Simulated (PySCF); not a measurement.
# Timings for C7H8S: B3LYP and PBE0

C7H8S (SMILES CSC1=CC2C=CC12) has 16 atoms, and is taken here as neutral and with spin multiplicity 1. An NMR calculation at the PBE0/pcSseg-1 level (183 basis functions) took 25 s in PySCF, on 1 thread of an Arm Neoverse V2. Every run below took under a minute.

Neighbour distances: C–S 1.74 to 1.82 Å, C–C 1.33 to 1.56 Å, C–H 1.07 to 1.09 Å. NMR calculations with field gradients, computed with PySCF 2.14.0 (with in-house routines). Settings: density fitting. Hardware for each run: 1 thread of an Arm Neoverse V2.
- B3LYP (6-31G*, 132 functions): 17 s; mean C shielding 97.3 ppm, mean H shielding 28.37 ppm, HOMO–LUMO gap 5.50 eV
- PBE0 (pcSseg-1, 183 functions): 25 s; mean C shielding 82.4 ppm, mean H shielding 27.39 ppm, HOMO–LUMO gap 5.75 eV

No cost ratio is given, since the runs differ in settings.

Times are wall-clock times, each measured once on a shared host, where other jobs can slow it. Results belong to these settings; their convergence is not shown here.
